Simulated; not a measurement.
# What PBE and PBE0 cost for In7Sb7H20

In7Sb7H20 has 34 atoms, and is taken here as neutral and with spin multiplicity 3, which need not be its ground state. A run at the PBE0-D4/def2-SVP level (464 basis functions) took 34 s, on one NVIDIA H100 GPU and 2 threads of an AMD EPYC 7R13 (Zen 3). Every run below took under a minute.

Neighbour distances: In–Sb 2.83 to 2.96 Å, Sb–H 1.72 Å, In–H 1.73 to 1.74 Å. Single points, run with an electronic-structure code. Settings: def2-SVP (464 functions); unrestricted; no search from other starts; density fitting; core potential. Each one ran with one NVIDIA H100 GPU and 2 threads of an AMD EPYC 7R13 (Zen 3).

| Method | Energy (hartree) | Wall time | Notes |
| --- | --- | --- | --- |
| PBE-D4 | −3024.74973 | 30 s | started from an earlier run |
| PBE0-D4 | −3024.84779 | 34 s |  |

No ratio is drawn from the two times, since the runs differ in settings.

The PBE0-D4 run was launched with `dft run in.yaml --threads 2 --pin off --events-out ev --progress --plain --max-ram 32768MiB --backend cuda --devices 0, --max-vram 18GiB`.

Times are wall-clock times, each measured once on a host shared with other jobs, which makes it rough. Other jobs may have used the GPU too. The times of the program are those of a development build of December 2026. Results belong to these settings; their convergence is not shown here.
